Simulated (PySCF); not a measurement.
# Timings for C4H8OSi: PBE, B3LYP and more

C4H8OSi (SMILES CC1C=C1O[SiH3]) has 14 atoms, and is taken here as neutral and with spin multiplicity 1. An NMR calculation at the B3LYP/pcSseg-1 level (149 basis functions) needed 13 s in PySCF, on 1 thread of an Arm Neoverse V1. Every run below took under a minute.

Neighbour distances include: Si–O 1.69 Å, C–O 1.33 Å, C–C 1.30 to 1.53 Å, Si–H 1.48 to 1.49 Å. NMR calculations, computed with PySCF 2.14.0 (with in-house routines). Settings: pcSseg-1 (149 functions); density fitting. Each run used 1 thread of an Arm Neoverse V1.

| Method | Mean C shielding (ppm) | Mean H shielding (ppm) | HOMO–LUMO gap (eV) | Wall time |
| --- | --- | --- | --- | --- |
| KT2 | 116.2 | 27.88 | 4.42 | 22 s |
| PBE | 111.0 | 27.90 | 4.53 | 21 s |
| B3LYP | 109.7 | 28.17 | 6.16 | 13 s |
| LC-ωPBE | 119.1 | 28.14 | 11.47 | 26 s |
| PBE0 | 115.5 | 28.02 | 6.57 | 13 s |

At the same numerical settings on the same kind of machine, PBE0 took about 0.64 times as long as PBE. A ratio under one can come from fewer iterations or a quieter host.

Times are wall-clock times, each measured once on a host shared with other jobs, which makes it rough. Results belong to these settings; their convergence is not shown here.
